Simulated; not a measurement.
# What BLYP and CCSD(T) cost for Ga2H2Br2F2

Ga2H2Br2F2 (SMILES [F][GaH-]1[Br+][GaH-]([F])[Br+]1) has 8 atoms, and is taken here as neutral and with spin multiplicity 1. A run at the CCSD(T)/def2-SVP level (166 basis functions) finished in 64 s, on 4 threads of an Arm Neoverse V2. Every run below took under five minutes.

Neighbour distances: Ga–Br 2.48 Å, Ga–F 1.75 Å, Ga–H 1.54 Å. Single points, run with an electronic-structure code. Each one ran with 4 threads of an Arm Neoverse V2.

| Method | Basis | Energy (hartree) | Correlation energy (hartree) | HOMO–LUMO gap (eV) | Dipole (D) | Wall time | Notes |
| --- | --- | --- | --- | --- | --- | --- | --- |
| BLYP-D4 | def2-TZVPP (282 functions) | −9199.41225 | – | 5.64 | – | 3.6 s |  |
| revPBE-D4 | def2-TZVPP (282 functions) | −9198.44373 | – | 5.77 | – | 3.4 s |  |
| B97M-V | def2-TZVPP (282 functions) | −9197.49144 | – | 6.40 | – | 15 s |  |
| r²SCAN-D4 | def2-TZVPP (282 functions) | −9199.10289 | – | 6.31 | 0.19 | 8.5 s | also forces |
| BHLYP-D4 | def2-TZVPP (282 functions) | −9199.10166 | – | 10.04 | – | 9.0 s |  |
| HSE06-D4 | def2-TZVPP (282 functions) | −9197.94129 | – | 7.15 | – | 9.0 s |  |
| PBE0-D4 | def2-TZVPP (282 functions) | −9197.94151 | – | 7.91 | – | 8.0 s |  |
| PBE-QIDH | def2-TZVPP (282 functions) | −9196.62667 | – | – | – | 13 s | 38 frozen orbitals |
| MP2 | def2-TZVPP (282 functions) | −9193.20601 | −1.51228 | – | – | 9.0 s | 38 frozen orbitals |
| RPA@PBE | def2-TZVPP (282 functions) | −9193.82228 | −2.25645 | – | – | 8.5 s | 38 frozen orbitals |
| CCSD(T) | def2-SVP (166 functions) | −9191.59482 | −1.28790 | – | – | 64 s | 38 frozen orbitals |

At the same numerical settings on the same kind of machine, PBE-QIDH/def2-TZVPP took about 3.5 times as long as BLYP-D4/def2-TZVPP, MP2/def2-TZVPP about 2.5 times and RPA@PBE/def2-TZVPP about 2.4 times. No ratio to BLYP-D4/def2-TZVPP is drawn for r²SCAN-D4/def2-TZVPP or CCSD(T)/def2-SVP, since the runs differ in settings.

The CCSD(T)/def2-SVP run was launched with `dft run in.yaml --threads 4 --pin off --events-out ev --progress --plain --max-ram 10444MiB`.

Times are wall-clock times, each measured once on a host shared with other jobs, which makes it rough. The times of the program are those of a development build of December 2026. Unless noted, its times include a search for a lower state from other starts. Results belong to these settings; their convergence is not shown here.
